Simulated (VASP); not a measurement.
# Mg5Sc: results and run times by method

The system is a crystal of composition Mg5Sc. A run at the r²SCAN level (6 atoms, 10×8×10 k mesh) finished in 21 min in VASP, with 1 MPI rank on an Intel Xeon (Emerald Rapids).

Cell: 6 atoms, space group Amm2, edges of 3.284, 5.162 and 8.291 Å, angles of 90°, 101.4° and 90°, 22.96 Å³ per atom. Single points with forces, stress and fields on a grid, run with VASP 6.6.1. Settings: a 10×8×10 k mesh; no spin polarisation.

| Method | Basis | Gap (eV) | Pressure (GPa) | Largest force (eV/Å) | Wall time | Hardware |
| --- | --- | --- | --- | --- | --- | --- |
| PBEsol | PAW (Mg, Sc_sv), 600 eV | none | −0.4 | 0.076 | 6.3 min | 1 MPI rank, AMD EPYC (Zen 5) |
| r²SCAN | PAW (Mg, Sc_sv), 660 eV | none | 0.0 | 0.053 | 21 min | 1 MPI rank, Intel Xeon (Emerald Rapids) |

No cost ratio is given, since the runs differ in hardware and settings. The time of r²SCAN includes a first step with PBE, which took 6.5 min.

Each step of the r²SCAN run was launched with `mpirun -np 1 vasp_std > vasp.out`.

Times are wall-clock times, each measured once on a host shared with other jobs, which makes it rough. The results hold for the settings shown, and need not be converged.
